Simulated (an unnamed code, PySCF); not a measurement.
# Si4H10O at 4 levels of theory: results, times and hardware

Si4H10O (SMILES O[SiH]([SiH3])[SiH2][SiH3]) has 15 atoms, and is taken here as neutral and with spin multiplicity 1. A run at the CCSD(T)/def2-SVP level (136 basis functions) needed 14 s in the unnamed code, on 2 threads of an Intel Xeon Platinum 8375C (Ice Lake).

Neighbour distances: Si–Si 2.34 to 2.36 Å, Si–O 1.68 Å, Si–H 1.49 to 1.50 Å, O–H 0.97 Å. Single points, run with the unnamed code. Hardware for each run: 2 threads of an Intel Xeon Platinum 8375C (Ice Lake).

| Method | Basis | Energy (hartree) | Correlation energy (hartree) | Wall time | Notes |
| --- | --- | --- | --- | --- | --- |
| MP2 | def2-TZVPP (339 functions) | −1237.27280 | −0.74745 | 13 s | 21 frozen orbitals |
| CCSD(T) | def2-SVP (136 functions) | −1236.70833 | −0.69650 | 14 s | 21 frozen orbitals |

No ratio is drawn from the two times, since the runs differ in settings.

Another geometry was used too. Neighbour distances: Si–Si 2.31 to 2.33 Å, Si–O 1.64 Å, Si–H 1.46 to 1.48 Å, O–H 0.95 Å. NMR calculation, computed with PySCF 2.14.0 (with in-house routines). Settings: pcSseg-1 (163 functions); density fitting; PBE0. Result: mean H shielding 28.30 ppm, HOMO–LUMO gap 6.89 eV.

Another geometry was used too. Neighbour distances: Si–Si 2.32 Å, Si–O 1.64 Å, Si–H 1.46 to 1.48 Å, O–H 0.95 Å. Single point, computed with the unnamed code. Settings: def2-SVP (136 functions); no search from other starts. r²SCAN-D4 took 2.7 s on 2 threads of an Intel Xeon Platinum 8375C (Ice Lake). Result: energy −1238.65061 hartree, HOMO–LUMO gap 5.33 eV.

The CCSD(T)/def2-SVP run was launched with `dft run input.yaml --threads 2 --pin off --max-ram 5220MiB --events-out events.jsonl --progress --plain --runs-dir runs`.

Each time is the wall time of a single run on a shared host, where other jobs can slow it. The times of the unnamed code are those of a development build of December 2026. Unless noted, its times include a search for a lower state from other starts. Results belong to these settings; their convergence is not shown here.
